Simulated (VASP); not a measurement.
# InSe2: results and run times by method

The system is a crystal of composition InSe2. A relaxation of cell and atoms at the r²SCAN level (6 atoms, 4×4×4 k mesh) finished in 18 min in VASP, with 1 MPI rank on an Intel Xeon 6975P-C (Granite Rapids).

Starting cell: 6 atoms, space group P4_2/mnm, edges of 6.162, 6.162 and 3.969 Å, angles of 90°, 25.12 Å³ per atom. Relaxations of cell and atoms, run with VASP 6.6.1. Settings: a 4×4×4 k mesh; no spin polarisation.
- PBE (plane waves to 500 eV with PAW (In_d, Se)): 4.4 min with 1 MPI rank on an Intel Xeon (Emerald Rapids); relaxed volume 28.91 Å³/atom, no gap
- r²SCAN (plane waves to 600 eV with PAW (In_d, Se)): 18 min with 1 MPI rank on an Intel Xeon 6975P-C (Granite Rapids); relaxed volume 27.89 Å³/atom, no gap

No cost ratio is given, since the runs differ in hardware and settings. The time of r²SCAN includes a first step with PBE, which took 42 s. A busy host probably lengthened the run of r²SCAN.

Each step of the r²SCAN run was launched with `mpirun -np 1 vasp_std > vasp.out`.

Each time is the wall time of a single run on a shared host, where other jobs can slow it. Results belong to these settings; their convergence is not shown here.
